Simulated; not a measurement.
# How long does r²SCAN take for C3H10B2NP?

C3H10B2NP (SMILES CC#C[BH-]1[NH2+][BH2-][PH2+]1) has 17 atoms, and is taken here as neutral and with spin multiplicity 1. A run at the r²SCAN-D4/def2-SVP level (152 basis functions) needed 1.6 s, on 4 threads of an Arm Neoverse V2.

Neighbour distances include: B–P 1.94 to 1.96 Å, C–C 1.20 to 1.45 Å, B–N 1.61 to 1.62 Å, B–C 1.54 Å. Single points, run with an electronic-structure code. Hardware for each run: 4 threads of an Arm Neoverse V2.
- r²SCAN-D4 (def2-SVP, 152 functions; no search from other starts): 1.6 s; energy −565.69649 hartree
- HF (STO-3G, 49 functions): 0.16 s; energy −557.47457 hartree

No cost ratio is given, since the runs differ in settings.

The r²SCAN-D4/def2-SVP run was launched with `dft run input.yaml --threads 4 --pin off --max-ram 7830MiB --events-out events.jsonl --progress --plain --runs-dir runs`.

Each time is the wall time of a single run on a shared host, where other jobs can slow it. The program was a development build of December 2026, and later builds may differ in speed. Unless noted, its times include a search for a lower state from other starts. The results hold for the settings shown, and need not be converged.
